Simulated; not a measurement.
Timings for ZrV3: PBEsol and r²SCAN

The system is a crystal of composition ZrV3. A relaxation of cell and atoms at the r²SCAN level (4 atoms, 6×6×6 k mesh) needed 6.3 min, on 1 thread of an Arm Neoverse V2. Every run below took under ten minutes.

Starting cell: 4 atoms, space group I4/mmm, edges of 5.933 Å, angles of 137.2°, 137.2° and 62.1°, 23.80 Å³ per atom. Relaxation of cell and atoms, computed with an electronic-structure code. Further output: populations. Settings: plane waves to 500 eV with PAW; a 6×6×6 k mesh; spin-polarised. r²SCAN took 6.3 min on 1 thread of an Arm Neoverse V2. Result: relaxed volume 16.02 Å³/atom, no gap, net moment 1.47 μB.

Starting cell: 4 atoms, space group I4/mmm, edges of 5.884 Å, angles of 137.1°, 137.1° and 62.3°, 23.32 Å³ per atom. Relaxation of cell and atoms, run with an electronic-structure code. Further output: populations. Settings: plane waves to 420 eV with PAW; a 6×6×6 k mesh; spin-polarised. PBEsol took 2.2 min on 1 thread of an Arm Neoverse V2. Result: relaxed volume 15.21 Å³/atom, no gap.

The r²SCAN run was launched with:
    dft run input.yaml --threads 1 --pin off --max-ram 2560MiB --backend cpu --events-out ev --progress --plain --runs-dir out

Each time is the wall time of a single run on a shared host, where other jobs can slow it. The program was a development build of December 2026, and later builds may differ in speed. With spin, its times can include a search for a lower state. Some runs may not have reached the lowest state. Results belong to these settings; their convergence is not shown here.
